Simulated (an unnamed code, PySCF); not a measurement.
What PBE and G₀W₀@r2SCAN cost for C2H4F2O

C2H4F2O (SMILES FCOCF) has 9 atoms, and is taken here as neutral and with spin multiplicity 1. A run at the G₀W₀@r2SCAN/def2-SVP level (90 basis functions) finished in 6.3 s in PySCF, on 1 thread of an AMD EPYC 9R45 (Zen 5).

Neighbour distances: C–F 1.38 Å, C–O 1.38 Å, C–H 1.09 Å. Single points, computed with PySCF 2.14.0.

Method       Basis                    Energy (hartree)  Correlation energy (hartree)  HOMO–LUMO gap (eV)  Dipole (D)  Wall time  Hardware                         Notes
PBE          pcseg-2 (206 functions)  −353.29783        –                             7.81                0.11        6.2 min    1 thread, Intel Xeon at 2.7 GHz  also forces
HF           def2-SVP (90 functions)  −351.51492        –                             18.96               0.05        7.2 s      1 thread, Intel Xeon at 2.7 GHz  also forces
B3LYP        6-31G* (83 functions)    −353.50071        –                             11.26               0.02        49 s       1 thread, Intel Xeon at 2.7 GHz  Cartesian functions; also forces
PBE0         def2-SVP (90 functions)  −352.88071        –                             11.33               0.04        53 s       1 thread, Intel Xeon at 2.7 GHz  also forces
MP2          STO-3G (29 functions)    −347.20578        −0.16430                      –                   –           2.0 s      1 thread, Intel Xeon at 2.7 GHz  5 frozen orbitals; also forces
G₀W₀@r2SCAN  def2-SVP (90 functions)  –                 –                             16.13               –           6.3 s      1 thread, AMD EPYC 9R45 (Zen 5)
CCSD(T)      6-31G (53 functions)     −352.22661        −0.56945                      –                   –           6.9 s      1 thread, Intel Xeon at 2.7 GHz  5 frozen orbitals

On like hardware and at like settings, PBE0/def2-SVP took about 7.3 times as long as HF/def2-SVP. No ratio to HF/def2-SVP is drawn for the other higher levels, since the runs differ in hardware or settings. The GW gap is that between quasiparticle levels.

Another geometry was used too. Neighbour distances: C–F 1.36 Å, C–O 1.38 Å, C–H 1.10 Å. Single point, run with the unnamed code. Settings: def2-SVP (90 functions); no search from other starts. r²SCAN-D4 result: energy −353.06719 hartree.

The G₀W₀@r2SCAN/def2-SVP run was launched with:
    OMP_NUM_THREADS=1 python job.py

Times are wall-clock times, each measured once on a host shared with other jobs, which makes it rough. Results belong to these settings; their convergence is not shown here.
